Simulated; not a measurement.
# What PBEsol and r²SCAN cost for W2MoS6

The system is a crystal of composition W2MoS6. A relaxation of cell and atoms at the r²SCAN+rVV10 level (9 atoms, 8×8×8 k mesh) took 4.1 min, on 4 threads of an Arm Neoverse V1.

Starting cell: 9 atoms, space group Immm, edges of 10.621 Å, angles of 163.3°, 145.9° and 38.2°, 21.45 Å³ per atom. Relaxation of cell and atoms, run with an electronic-structure code. Further output: fields on a grid. Settings: plane waves to 500 eV with PAW; an 8×8×8 k mesh; no spin polarisation. r²SCAN+rVV10 took 4.1 min on 4 threads of an Arm Neoverse V1. Result: relaxed volume 21.67 Å³/atom, no gap.

Starting cell: 9 atoms, space group Immm, edges of 7.908 Å, angles of 147.4°, 107.2° and 82.1°, 27.62 Å³ per atom. Relaxation of cell and atoms, computed with an electronic-structure code. Settings: plane waves to 420 eV with PAW; a 6×6×6 k mesh; no spin polarisation. PBEsol took 5.1 min on 4 threads of an Arm Neoverse V1. Result: relaxed volume 21.45 Å³/atom, no gap.

The r²SCAN+rVV10 run was launched with `dft run input.yaml --threads 4 --pin off --max-ram 4608MiB --backend cpu --events-out ev --progress --plain --runs-dir out`.

Each time is the wall time of a single run on a shared host, where other jobs can slow it. The times of the program are those of a development build of December 2026. Results belong to these settings; their convergence is not shown here.
